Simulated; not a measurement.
# CH2FLiOTe: results and run times by method

CH2FLiOTe has 7 atoms, and is taken here as neutral and with spin multiplicity 1. A run at the r²SCAN-D4/def2-SVP level (87 basis functions) finished in 5.7 s, on 1 thread of an Intel Xeon at 2.5 GHz (Skylake/Cascade Lake). Every run below took under ten seconds.

Neighbour distances include: C–Te 1.99 Å, Li–Te 2.66 Å, C–O 1.31 Å, Li–F 1.56 Å. Single points, computed with an electronic-structure code. Each run used 1 thread of an Intel Xeon at 2.5 GHz (Skylake/Cascade Lake).
- r²SCAN-D4 (def2-SVP, 87 functions; no search from other starts; core potential): 5.7 s; energy −489.80739 hartree
- HF (STO-3G, 49 functions): 3.6 s; energy −6764.94613 hartree

No cost ratio is given, since the runs differ in settings.

The r²SCAN-D4/def2-SVP run was launched with `dft run input.yaml --threads 1 --pin off --max-ram 2610MiB --events-out events.jsonl --progress --plain --runs-dir runs`.

Times are wall-clock times, each measured once on a shared host, where other jobs can slow it. The times of the program are those of a development build of December 2026. Unless noted, its times include a search for a lower state from other starts. Results belong to these settings; their convergence is not shown here.
